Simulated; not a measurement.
# The cost of calculations on SiN3H8OCl

SiN3H8OCl has 14 atoms, and is taken here as neutral and with spin multiplicity 1. A geometry optimisation at the B3LYP/def2-SVP level (132 basis functions) needed 48 s, on 4 threads of an Intel Xeon Platinum 8488C (Sapphire Rapids). Every run below took under five minutes.

Neighbour distances at the start: Si–Cl 2.13 Å, Si–N 1.70 to 1.74 Å, O–H 0.99 Å, N–H 1.01 to 1.02 Å. No bond of normal length joins SiN3H6Cl and H2O, which come within 2.04 Å. Geometry optimisation, run with an electronic-structure code. Settings: def2-SVP (132 functions). B3LYP took 48 s on 4 threads of an Intel Xeon Platinum 8488C (Sapphire Rapids). Result: energy −993.75696 hartree, dipole 2.91 D.

Neighbour distances at the start: Si–Cl 2.13 Å, Si–N 1.71 to 1.76 Å, O–H 0.99 Å, N–H 1.02 to 1.03 Å. No bond of normal length joins SiN3H6Cl and H2O, which come within 1.90 Å. Geometry optimisation, run with an electronic-structure code. Settings: def2-SVP (132 functions). PBE-D4 took 63 s on 4 threads of an Arm Neoverse V1. Result: energy −993.11292 hartree, dipole 3.10 D.

The B3LYP run was launched with `dft run input.yaml --threads 4 --pin off --max-ram 5120MiB --backend cpu --events-out ev --progress --plain --runs-dir out`.

Each time is the wall time of a single run on a host shared with other jobs, which makes it rough. The program was a development build of December 2026, and later builds may differ in speed. Unless noted, its times include a search for a lower state from other starts. The results hold for the settings shown, and need not be converged.
